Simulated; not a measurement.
# How long does CCSD(T) take for C3H8BN?

C3H8BN (SMILES C=C(C)BN) has 13 atoms, and is taken here as neutral and with spin multiplicity 1. A run at the CCSD(T)/def2-SVP level (110 basis functions) took 13 s, on 2 threads of an Intel Xeon at 2.7 GHz.

Neighbour distances include: C–C 1.36 to 1.51 Å, B–N 1.40 Å, B–C 1.57 Å, N–H 1.02 Å. Single points, run with an electronic-structure code. Each run used 2 threads of an Intel Xeon at 2.7 GHz.

| Method | Basis | Energy (hartree) | Correlation energy (hartree) | Wall time | Notes |
| --- | --- | --- | --- | --- | --- |
| MP2 | def2-TZVPP (267 functions) | −198.31760 | −0.81755 | 10 s | 5 frozen orbitals |
| CCSD(T) | def2-SVP (110 functions) | −198.03077 | −0.75014 | 13 s | 5 frozen orbitals |

No cost ratio is given, since the runs differ in settings.

Neighbour distances at the start include: C–C 1.28 to 1.47 Å, B–N 1.50 Å, B–C 1.56 Å, N–H 1.02 to 1.07 Å. Geometry optimisation, computed with an electronic-structure code. Settings: STO-3G (33 functions); no search from other starts. B3LYP-D4 took 52 s on 1 thread of an Arm Neoverse N1. Result: energy −196.32106 hartree, dipole 2.05 D.

Another geometry was used too. Neighbour distances include: C–C 1.33 to 1.50 Å, B–N 1.38 Å, B–C 1.57 Å, N–H 1.01 Å. Single point, run with an electronic-structure code. Settings: def2-SVP (110 functions); no search from other starts. r²SCAN-D4 took 2.4 s on 2 threads of an Intel Xeon at 2.7 GHz. Result: energy −198.48575 hartree.

The CCSD(T)/def2-SVP run was launched with `dft run input.yaml --threads 2 --pin off --max-ram 4350MiB --events-out events.jsonl --progress --plain --runs-dir runs`.

Times are wall-clock times, each measured once on a shared host, where other jobs can slow it. The times of the program are those of a development build of December 2026. Unless noted, its times include a search for a lower state from other starts. Results belong to these settings; their convergence is not shown here.
